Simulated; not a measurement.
# SiN2H5I: results and run times by method

SiN2H5I (SMILES N[SiH](N)I) has 9 atoms, and is taken here as neutral and with spin multiplicity 1. A run at the CCSD(T)/def2-SVP level (97 basis functions) needed 7.2 s, on 2 threads of an Arm Neoverse V2.

Neighbour distances: Si–I 2.51 Å, Si–N 1.71 Å, Si–H 1.49 Å, N–H 1.01 to 1.02 Å. Single points, run with an electronic-structure code. Settings: core potential. Each run used 2 threads of an Arm Neoverse V2.
- PBE0 (def2-TZVPD, 221 functions; also forces): 7.2 s; energy −699.64821 hartree, HOMO–LUMO gap 7.16 eV, dipole 2.49 D
- MP2 (def2-TZVPP, 224 functions; 11 frozen orbitals): 4.5 s; energy −698.63121 hartree, correlation energy −1.04901 hartree
- CCSD(T) (def2-SVP, 97 functions; 11 frozen orbitals): 7.2 s; energy −697.93467 hartree, correlation energy −0.60960 hartree

No ratio to PBE0/def2-TZVPD is drawn for MP2/def2-TZVPP or CCSD(T)/def2-SVP, since the runs differ in settings.

Another geometry was used too. Neighbour distances: Si–I 2.49 Å, Si–N 1.71 Å, Si–H 1.45 Å, N–H 1.01 Å. Single point, computed with an electronic-structure code. Settings: def2-SVP (97 functions); no search from other starts; core potential. r²SCAN-D4 took 1.5 s on 2 threads of an Arm Neoverse V2. Result: energy −699.65797 hartree.

The CCSD(T)/def2-SVP run was launched with `dft run input.yaml --threads 2 --pin off --max-ram 4350MiB --events-out events.jsonl --progress --plain --runs-dir runs`.

Each time is the wall time of a single run on a host shared with other jobs, which makes it rough. The program was a development build of December 2026, and later builds may differ in speed. Unless noted, its times include a search for a lower state from other starts. The results hold for the settings shown, and need not be converged.
